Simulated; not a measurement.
# The cost of calculations on Ti8CuN6

The system is a supercell of composition Ti8CuN6. A run at the r²SCAN level (15 atoms, 4×4×4 k mesh) needed 23 s, on 8 threads of an Arm Neoverse V1. Every run below took under a minute.

Cell: 15 atoms, edges of 6.006 Å, angles of 60°, 10.21 Å³ per atom. Single points with forces, computed with an electronic-structure code. Settings: a 4×4×4 k mesh; no spin polarisation. Each run used 8 threads of an Arm Neoverse V1.
- LDA (plane waves to 420 eV with PAW (an earlier set)): 10 s; no gap, largest force 0.508 eV/Å
- PBEsol (plane waves to 420 eV with PAW (an earlier set)): 11 s; no gap, largest force 0.278 eV/Å
- r²SCAN (plane waves to 500 eV with PAW (an earlier set)): 23 s; no gap, largest force 0.106 eV/Å

No ratio to LDA is drawn for r²SCAN, since the runs differ in settings.

The r²SCAN run was launched with `dft run input.yaml --threads 8 --pin off --max-ram 19783MiB --backend cpu --events-out ev --progress --plain --runs-dir out`.

Times are wall-clock times, each measured once on a host shared with other jobs, which makes it rough. The program was a development build of December 2026, and later builds may differ in speed. Results belong to these settings; their convergence is not shown here.
